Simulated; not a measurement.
# Timings for C5H7NO: r²SCAN, CCSD(T) and more

C5H7NO (SMILES NC1=CC=C(O)C1) has 14 atoms, and is taken here as neutral and with spin multiplicity 1. A run at the CCSD(T)/def2-SVP level (133 basis functions) took 69 s, on 2 threads of an Intel Xeon at 2.5 GHz (Skylake/Cascade Lake).

Neighbour distances include: C–O 1.36 Å, C–N 1.39 Å, C–C 1.35 to 1.52 Å, O–H 0.96 Å. Single points, computed with an electronic-structure code. Each run used 2 threads of an Intel Xeon at 2.5 GHz (Skylake/Cascade Lake).
- MP2 (def2-TZVPP, 315 functions; 7 frozen orbitals): 32 s; energy −324.05469 hartree, correlation energy −1.24886 hartree
- CCSD(T) (def2-SVP, 133 functions; 7 frozen orbitals): 69 s; energy −323.53820 hartree, correlation energy −1.10075 hartree

No cost ratio is given, since the runs differ in settings.

Another geometry was used too. Neighbour distances include: C–O 1.36 Å, C–N 1.39 Å, C–C 1.34 to 1.50 Å, O–H 0.96 Å. Single point, run with an electronic-structure code. Settings: def2-SVP (133 functions); no search from other starts. r²SCAN-D4 took 5.4 s on 2 threads of an Intel Xeon at 2.5 GHz (Skylake/Cascade Lake). Result: energy −324.25688 hartree, HOMO–LUMO gap 3.34 eV.

The CCSD(T)/def2-SVP run was launched with `dft run input.yaml --threads 2 --pin off --max-ram 5220MiB --events-out events.jsonl --progress --plain --runs-dir runs`.

Times are wall-clock times, each measured once on a host shared with other jobs, which makes it rough. The program was a development build of December 2026, and later builds may differ in speed. Unless noted, its times include a search for a lower state from other starts. The results hold for the settings shown, and need not be converged.
